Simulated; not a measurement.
# What PBE and r²SCAN cost for LiPdHg2

The system is a crystal of composition LiPdHg2. A relaxation of cell and atoms at the r²SCAN level (4 atoms, 12×12×12 k mesh) took 80 s, on 1 thread of an Arm Neoverse V2. Every run below took under five minutes.

Starting cell: 4 atoms, space group Fm-3m, edges of 4.643 Å, angles of 60°, 17.69 Å³ per atom. Relaxations of cell and atoms, computed with an electronic-structure code. Settings: a 12×12×12 k mesh; no spin polarisation.

| Method | Basis | Relaxed volume (Å³/atom) | Gap (eV) | Wall time | Hardware |
| --- | --- | --- | --- | --- | --- |
| PBE | PAW, 420 eV | 18.12 | none | 49 s | 1 thread, AMD EPYC 7R43 (Zen 3) |
| r²SCAN | PAW, 500 eV | 17.54 | none | 80 s | 1 thread, Arm Neoverse V2 |

No ratio is drawn from the two times, since the runs differ in hardware and settings.

The r²SCAN run was launched with `dft run input.yaml --threads 1 --pin off --max-ram 2560MiB --backend cpu --events-out ev --progress --plain --runs-dir out`.

Times are wall-clock times, each measured once on a host shared with other jobs, which makes it rough. The program was a development build of December 2026, and later builds may differ in speed. The results hold for the settings shown, and need not be converged.
